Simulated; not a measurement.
# What PBE and CCSD(T) cost for CH5NO2SW

CH5NO2SW has 11 atoms, and is taken here with a charge of +1 and with spin multiplicity 2. A run at the CCSD(T)/def2-TZVPP level (292 basis functions) finished in 36 s, on one NVIDIA H100 GPU and 2 threads of an AMD EPYC 7R13 (Zen 3). Every run below took under a minute.

Neighbour distances include: W–S 2.14 Å, W–O 1.70 to 1.86 Å, W–N 1.93 Å, C–O 1.41 Å. Single points, computed with an electronic-structure code. Settings: unrestricted; core potential. Hardware for each run: one NVIDIA H100 GPU and 2 threads of an AMD EPYC 7R13 (Zen 3).

| Method | Basis | Energy (hartree) | Correlation energy (hartree) | Wall time | Notes |
| --- | --- | --- | --- | --- | --- |
| PBE-D4 | def2-TZVPP (292 functions) | −711.20273 | – | 20 s |  |
| r²SCAN-D4 | def2-TZVPP (292 functions) | −711.47373 | – | 19 s |  |
| B3LYP-D4 | def2-TZVPP (292 functions) | −711.63086 | – | 10 s |  |
| PBE0-D4 | def2-TZVPP (292 functions) | −711.15447 | – | 9.1 s |  |
| ωB97M-V | def2-TZVPP (292 functions) | −711.35756 | – | 13 s |  |
| B2PLYP | def2-TZVPP (292 functions) | −711.16483 | – | 10 s | 9 frozen orbitals |
| MP2 | def2-QZVPP (529 functions) | −710.47560 | −1.62477 | 19 s | 9 frozen orbitals |
| CCSD(T) | def2-TZVPP (292 functions) | −710.39534 | −1.56854 | 36 s | 9 frozen orbitals |

No ratio to PBE-D4/def2-TZVPP is drawn for the higher levels, because of different settings or searches for a lower state. ⟨S²⟩ of the unrestricted determinant reaches 0.98, against 0.75 for a pure spin state.

The CCSD(T)/def2-TZVPP run was launched with `dft run in.yaml --threads 2 --pin off --events-out ev --progress --plain --max-ram 20480MiB --backend cuda --devices 0, --max-vram 18GiB`.

Each time is the wall time of a single run on a host shared with other jobs, which makes it rough. Other jobs may have used the GPU too. The times of the program are those of a development build of December 2026. Unless noted, its times include a search for a lower state from other starts. The results hold for the settings shown, and need not be converged.
